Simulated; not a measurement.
# The cost of calculations on GaNH3

GaNH3 has 5 atoms, and is taken here as neutral and with spin multiplicity 4, which need not be its ground state. A run at the CCSDT(Q)/cc-pVTZ level (115 basis functions) finished in 37 s, on one NVIDIA H100 GPU and 2 threads of an AMD EPYC 7R13 (Zen 3).

Neighbour distances: Ga–N 1.79 Å, Ga–H 1.56 Å, N–H 1.01 Å. Single points, run with an electronic-structure code.

| Method | Basis | Energy (hartree) | Correlation energy (hartree) | Dipole (D) | Wall time | Hardware | Notes |
| --- | --- | --- | --- | --- | --- | --- | --- |
| PBE | cc-pVTZ (115 functions) | −1980.86336 | – | – | 10 s | 1 × NVIDIA H100 + 2 threads, AMD EPYC 7R13 (Zen 3) | unrestricted |
| r²SCAN | cc-pVTZ (115 functions) | −1981.19203 | – | 4.01 | 11 s | 1 × NVIDIA H100 + 2 threads, AMD EPYC 7R13 (Zen 3) | unrestricted; also forces |
| HF | cc-pVTZ (115 functions) | −1979.31267 | – | – | 7.5 s | 1 thread, AMD EPYC 7R13 (Zen 3) | unrestricted |
| B3LYP | cc-pVTZ (115 functions) | −1981.27857 | – | – | 4.8 s | 1 × NVIDIA H100 + 2 threads, AMD EPYC 7R13 (Zen 3) | unrestricted |
| ωB97M-V | cc-pVTZ (115 functions) | −1981.08209 | – | 4.72 | 12 s | 1 × NVIDIA H100 + 2 threads, AMD EPYC 7R13 (Zen 3) | unrestricted; also forces |
| ωB97X-V | cc-pVTZ (115 functions) | −1981.01301 | – | – | 7.0 s | 1 × NVIDIA H100 + 2 threads, AMD EPYC 7R13 (Zen 3) | unrestricted |
| B2PLYP | cc-pVTZ (115 functions) | −1980.75481 | – | – | 8.0 s | 1 × NVIDIA H100 + 2 threads, AMD EPYC 7R13 (Zen 3) | 15 frozen orbitals; unrestricted |
| MP2 | def2-SVP (61 functions) | −1979.12721 | −0.18032 | – | 4.5 s | 1 thread, Arm Neoverse V1 | 15 frozen orbitals; restricted open-shell; density fitting |
| RPA@PBE | cc-pVTZ (115 functions) | −1979.72355 | −0.47545 | – | 8.5 s | 1 × NVIDIA H100 + 2 threads, AMD EPYC 7R13 (Zen 3) | 15 frozen orbitals; unrestricted |
| CCSD(T) | cc-pVTZ (115 functions) | −1979.57253 | −0.25983 | – | 16 s | 1 × NVIDIA H100 + 2 threads, AMD EPYC 7R13 (Zen 3) | 15 frozen orbitals; unrestricted; also forces |
| CCSDT(Q) | cc-pVTZ (115 functions) | −1979.57456 | −0.26185 | – | 37 s | 1 × NVIDIA H100 + 2 threads, AMD EPYC 7R13 (Zen 3) | 15 frozen orbitals; unrestricted |

No ratio to PBE/cc-pVTZ is drawn for the higher levels, because of different hardware or settings or searches for a lower state. CCSDT(Q)/cc-pVTZ lies 2.03 millihartree below CCSD(T)/cc-pVTZ. The T1 diagnostic reaches 0.046, so coupled cluster is less dependable here than usual.

The CCSDT(Q)/cc-pVTZ run was launched with `dft run in.yaml --threads 2 --pin off --events-out ev --progress --plain --max-ram 24576MiB --backend cuda --devices 0, --max-vram 18GiB`.

Each time is the wall time of a single run on a host shared with other jobs, which makes it rough. Other jobs may have used the GPU too. The program was a development build of December 2026, and later builds may differ in speed. Unless noted, its times include a search for a lower state from other starts. The results hold for the settings shown, and need not be converged.
